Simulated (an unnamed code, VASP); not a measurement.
# The cost of calculations on Cs3TlBr6

The system is a crystal of composition Cs3TlBr6. A relaxation of cell and atoms at the r²SCAN+rVV10 level (10 atoms, 4×4×4 k mesh) took 6.6 min in the unnamed code, on 4 threads of an Intel Xeon at 2.5 GHz (Skylake/Cascade Lake).

Starting cell: 10 atoms, space group R-3, edges of 8.192 Å, angles of 64.6°, 42.81 Å³ per atom. Relaxation of cell and atoms, run with the unnamed code. Settings: plane waves to 500 eV with PAW; a 4×4×4 k mesh; no spin polarisation. r²SCAN+rVV10 took 6.6 min on 4 threads of an Intel Xeon at 2.5 GHz (Skylake/Cascade Lake). Result: relaxed volume 41.93 Å³/atom, gap 2.23 eV.

The cell is the same as at the start above. Single point with forces and stress, run with VASP 6.6.1. Settings: plane waves to 500 eV with PAW (Br, Cs_sv, Tl_d); a 4×4×4 k mesh; no spin polarisation; PBEsol. Result: gap 1.83 eV, pressure 0.0 GPa, largest force 0.008 eV/Å.

The r²SCAN+rVV10 run was launched with `dft run input.yaml --threads 4 --pin off --max-ram 4608MiB --backend cpu --events-out ev --progress --plain --runs-dir out`.

Each time is the wall time of a single run on a host shared with other jobs, which makes it rough. The unnamed code was a development build of December 2026, and later builds may differ in speed. Gaps are read on the k mesh, which can miss the band edges. Results belong to these settings; their convergence is not shown here.
